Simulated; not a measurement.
# C4H6FN at 2 levels of theory: results, times and hardware

C4H6FN (SMILES C=CC(=N)CF) has 12 atoms, and is taken here as neutral and with spin multiplicity 1. A run at the r²SCAN-D4/def2-SVP level (114 basis functions) finished in 1.4 s, on 2 threads of an Intel Xeon Platinum 8375C (Ice Lake). Every run below took under ten seconds.

Neighbour distances include: C–F 1.37 Å, C–N 1.27 Å, C–C 1.33 to 1.51 Å, N–H 1.02 Å. Single points, run with an electronic-structure code. Each run used 2 threads of an Intel Xeon Platinum 8375C (Ice Lake).

| Method | Basis | Energy (hartree) | Wall time | Notes |
| --- | --- | --- | --- | --- |
| r²SCAN-D4 | def2-SVP (114 functions) | −310.17596 | 1.4 s | no search from other starts |
| HF | STO-3G (36 functions) | −304.79626 | 0.18 s |  |

No ratio is drawn from the two times, since the runs differ in settings.

The r²SCAN-D4/def2-SVP run was launched with `dft run input.yaml --threads 2 --pin off --max-ram 4350MiB --events-out events.jsonl --progress --plain --runs-dir runs`.

Each time is the wall time of a single run on a host shared with other jobs, which makes it rough. The program was a development build of December 2026, and later builds may differ in speed. Unless noted, its times include a search for a lower state from other starts. Results belong to these settings; their convergence is not shown here.
